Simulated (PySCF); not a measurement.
Timings for C5H7FO2: OPBE and PBE0

C5H7FO2 (SMILES CC(=O)OC=C(C)F) has 15 atoms, and is taken here as neutral and with spin multiplicity 1. A run at the PBE0/def2-TZVP level (290 basis functions) needed 42 s in PySCF, on 1 thread of an Intel Xeon at 2.5 GHz. Every run below took under a minute.

Neighbour distances: C–F 1.34 Å, C–O 1.20 to 1.37 Å, C–C 1.33 to 1.50 Å, C–H 1.09 to 1.10 Å. Single points, run with PySCF 2.14.0 (with in-house routines). Settings: density fitting. Each one ran with 1 thread of an Intel Xeon at 2.5 GHz.

Method  Basis                      Energy (hartree)  HOMO–LUMO gap (eV)  Dipole (D)  Wall time  Notes
OPBE    6-31+G* (158 functions)    −444.83669        4.37                1.14        13 s       continuum solvent, acetonitrile
PBE0    def2-TZVP (290 functions)  −444.72462        6.58                0.95        42 s       continuum solvent, chloroform

No cost ratio is given, since the runs differ in settings.

Times are wall-clock times, each measured once on a shared host, where other jobs can slow it. Results belong to these settings; their convergence is not shown here.
